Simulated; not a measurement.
# Timings for RuSe2: PBE and r²SCAN

The system is a crystal of composition RuSe2. A relaxation of cell and atoms at the r²SCAN+rVV10 level (6 atoms, 4×4×6 k mesh) took 77 s, on 2 threads of an Arm Neoverse V1. Every run below took under five minutes.

Starting cell: 6 atoms, space group P4_2/mnm, edges of 5.573, 5.573 and 3.826 Å, angles of 90°, 19.80 Å³ per atom. Relaxation of cell and atoms, computed with an electronic-structure code. Settings: plane waves to 500 eV with PAW; a 4×4×6 k mesh; no spin polarisation. r²SCAN+rVV10 took 77 s on 2 threads of an Arm Neoverse V1. Result: relaxed volume 20.10 Å³/atom, no gap.

Starting cell: 6 atoms, space group P4_2/mnm, edges of 5.662, 5.662 and 3.865 Å, angles of 90°, 20.66 Å³ per atom. Relaxation of cell and atoms, computed with an electronic-structure code. Settings: plane waves to 420 eV with PAW; an 8×8×10 k mesh; no spin polarisation. PBE took 2.3 min on 1 thread of an Arm Neoverse V1. Result: relaxed volume 20.64 Å³/atom, no gap.

The r²SCAN+rVV10 run was launched with `dft run input.yaml --threads 2 --pin off --max-ram 2211MiB --backend cpu --events-out ev --progress --plain --runs-dir out`.

Each time is the wall time of a single run on a shared host, where other jobs can slow it. The program was a development build of December 2026, and later builds may differ in speed. Results belong to these settings; their convergence is not shown here.
